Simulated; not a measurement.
# What PBE and HSE06 cost for NiO

The system is a crystal of composition NiO. A run at the HSE06 level (4 atoms, 4×4×4 k mesh) took 15 s, on 8 threads of an Arm Neoverse N1. Every run below took under a minute.

Cell: 4 atoms, space group R-3m, edges of 5.298 Å, angles of 32.4°, 9.47 Å³ per atom. Single points with stress and populations, run with an electronic-structure code. Settings: plane waves to 420 eV with PAW; spin-polarised.

| Method | k mesh | Gap (eV) | Pressure (GPa) | Wall time | Hardware | Notes |
| --- | --- | --- | --- | --- | --- | --- |
| PBE+U | 8×8×8 | 2.75 | 1.1 | 1.9 s | 8 threads, Arm Neoverse V1 | U = 5 eV on Ni |
| HSE06 | 4×4×4 | 4.20 | −7.9 | 15 s | 8 threads, Arm Neoverse N1 |  |

No ratio is drawn from the two times, since the runs differ in hardware and settings.

The HSE06 run was launched with `dft run input.yaml --threads 8 --pin off --max-ram 18432MiB --backend cpu --events-out ev --progress --plain --runs-dir out`.

Times are wall-clock times, each measured once on a shared host, where other jobs can slow it. The program was a development build of December 2026, and later builds may differ in speed. With spin, its times can include a search for a lower state. Gaps are read on the k mesh, which can miss the band edges. Some runs may not have reached the lowest state. The results hold for the settings shown, and need not be converged.
